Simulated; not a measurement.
# How long does PBE0 take for In2SbCl3?

In2SbCl3 has 6 atoms, and is taken here as neutral and with spin multiplicity 3, which need not be its ground state. A run at the PBE0-D4/def2-TZVP level (261 basis functions) finished in 58 s, on 4 threads of an Intel Xeon Platinum 8559C (Emerald Rapids). Every run below took under a minute.

Neighbour distances: In–Sb 2.72 Å, In–In 3.39 Å, In–Cl 2.36 to 2.62 Å. Single points, run with an electronic-structure code. Settings: def2-TZVP (261 functions); unrestricted; no search from other starts; core potential. Hardware for each run: 4 threads of an Intel Xeon Platinum 8559C (Emerald Rapids).
- PBE-D4 (started from an earlier run): 4.9 s; energy −2000.79614 hartree
- r²SCAN-D4 (started from an earlier run): 19 s; energy −2001.49384 hartree
- PBE0-D4: 58 s; energy −2000.90398 hartree

No ratio to PBE-D4 is drawn for r²SCAN-D4 or PBE0-D4, because of different settings or a start from an earlier run.

The PBE0-D4 run was launched with `dft run in.yaml --threads 4 --pin off --events-out ev --progress --plain --max-ram 4787MiB`.

Times are wall-clock times, each measured once on a host shared with other jobs, which makes it rough. The times of the program are those of a development build of December 2026. Results belong to these settings; their convergence is not shown here.
